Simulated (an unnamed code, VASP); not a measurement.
# KY2 at 2 levels of theory: results, times and hardware

The system is a crystal of composition KY2. A relaxation of cell and atoms at the r²SCAN level (6 atoms, 6×6×6 k mesh) finished in 46 min in VASP, with 1 MPI rank on an Intel Xeon.

Starting cell: 6 atoms, space group Fd-3m, edges of 7.161 Å, angles of 60°, 43.28 Å³ per atom. Relaxation of cell and atoms, computed with VASP 6.6.1. Settings: plane waves to 550 eV with PAW (K_sv, Y_sv); a 6×6×6 k mesh; no spin polarisation. r²SCAN took 46 min with 1 MPI rank on an Intel Xeon. Result: relaxed volume 43.67 Å³/atom, no gap.

The time of r²SCAN includes a first relaxation with PBE, which took 8.3 min.

The starting cell is the same as at the start above. Relaxation of cell and atoms, run with the unnamed code. Settings: plane waves to 420 eV with PAW; a 6×6×6 k mesh; no spin polarisation; PBE. Result: relaxed volume 42.59 Å³/atom, no gap.

Each step of the r²SCAN run was launched with `mpirun -np 1 vasp_std > vasp.out`.

Times are wall-clock times, each measured once on a shared host, where other jobs can slow it. The unnamed code was a development build of December 2026. The results hold for the settings shown, and need not be converged.
